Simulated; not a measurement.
YW17S35 at 4 levels of theory: results, times and hardware

The system is a supercell of composition YW17S35. A run at the HSE06 level (53 atoms, 1×1×1 shifted k mesh) took 40 s, on one NVIDIA H100 GPU and 2 threads of an AMD EPYC 7R13 (Zen 3). Every run below took under a minute.

Cell: 53 atoms, edges of 9.381, 9.381 and 12.165 Å, angles of 90°, 90° and 120°, 17.49 Å³ per atom. Single points with forces, computed with an electronic-structure code. Settings: a 1×1×1 shifted k mesh; spin-polarised; total moment held. Hardware for each run: one NVIDIA H100 GPU and 2 threads of an AMD EPYC 7R13 (Zen 3).

Method  Basis                         Gap (eV)  Largest force (eV/Å)  Net moment (μB)  Wall time
LDA     PAW (an earlier set), 420 eV  0.12      0.493                 1.00             7.2 s
PBEsol  PAW (an earlier set), 420 eV  0.17      0.281                 1.00             6.8 s
r²SCAN  PAW (an earlier set), 500 eV  0.36      0.331                 1.00             15 s
HSE06   PAW (an earlier set), 420 eV  –         0.562                 –                40 s

No ratio to LDA is drawn for r²SCAN or HSE06, because of different settings or searches for a lower state. At one k point in this cell, the results of HSE06 may be off.

Each time is the wall time of a single run on a host shared with other jobs, which makes it rough. Other jobs may have used the GPU too. The times of the program are those of a development build of December 2026. With spin, its times can include a search for a lower state. Gaps lie between the cell's highest filled and lowest empty level on the k mesh. The 1×1×1 mesh is coarse, and a denser one would cost more. Results belong to these settings; their convergence is not shown here.
